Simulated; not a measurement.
# What PBE and CCSD(T) cost for C2H7GeN

C2H7GeN (SMILES CC=[N][GeH3]) has 11 atoms, and is taken here as neutral and with spin multiplicity 1. A run at the CCSD(T)/def2-TZVPP level (239 basis functions) needed 3.0 min, on 4 threads of an Arm Neoverse V1. Every run below took under five minutes.

Neighbour distances include: Ge–N 1.86 Å, C–N 1.26 Å, C–C 1.50 Å, Ge–H 1.53 to 1.54 Å. Single points, computed with an electronic-structure code. Each run used 4 threads of an Arm Neoverse V1.

| Method | Basis | Energy (hartree) | Correlation energy (hartree) | HOMO–LUMO gap (eV) | Dipole (D) | Wall time | Notes |
| --- | --- | --- | --- | --- | --- | --- | --- |
| PBE-D4 | def2-TZVPP (239 functions) | −2211.71519 | – | 3.92 | 2.04 | 2.6 s | also forces |
| r²SCAN-D4 | def2-TZVPP (239 functions) | −2212.11573 | – | 4.40 | 2.12 | 5.5 s | also forces |
| B3LYP-D4 | def2-TZVPP (239 functions) | −2212.27273 | – | 5.89 | 2.10 | 4.6 s | also forces |
| PBE0-D4 | def2-TZVPP (239 functions) | −2211.78346 | – | 6.36 | – | 3.0 s |  |
| ωB97X-V | def2-TZVPP (239 functions) | −2211.97434 | – | 11.02 | – | 8.0 s |  |
| B2PLYP | def2-TZVPP (239 functions) | −2211.71665 | – | – | – | 6.0 s | 12 frozen orbitals |
| MP2 | def2-QZVPP (470 functions) | −2210.80541 | −1.09996 | – | – | 25 s | 12 frozen orbitals |
| CCSD(T) | def2-TZVPP (239 functions) | −2210.52652 | −0.86965 | – | – | 3.0 min | 12 frozen orbitals |

On like hardware and at like settings, r²SCAN-D4/def2-TZVPP took about 2.2 times as long as PBE-D4/def2-TZVPP, and B3LYP-D4/def2-TZVPP about 1.8 times. No ratio to PBE-D4/def2-TZVPP is drawn for the other higher levels, since the runs differ in settings.

The CCSD(T)/def2-TZVPP run was launched with `dft run in.yaml --threads 4 --pin off --events-out ev --progress --plain --max-ram 10444MiB`.

Times are wall-clock times, each measured once on a host shared with other jobs, which makes it rough. The times of the program are those of a development build of December 2026. Unless noted, its times include a search for a lower state from other starts. Results belong to these settings; their convergence is not shown here.
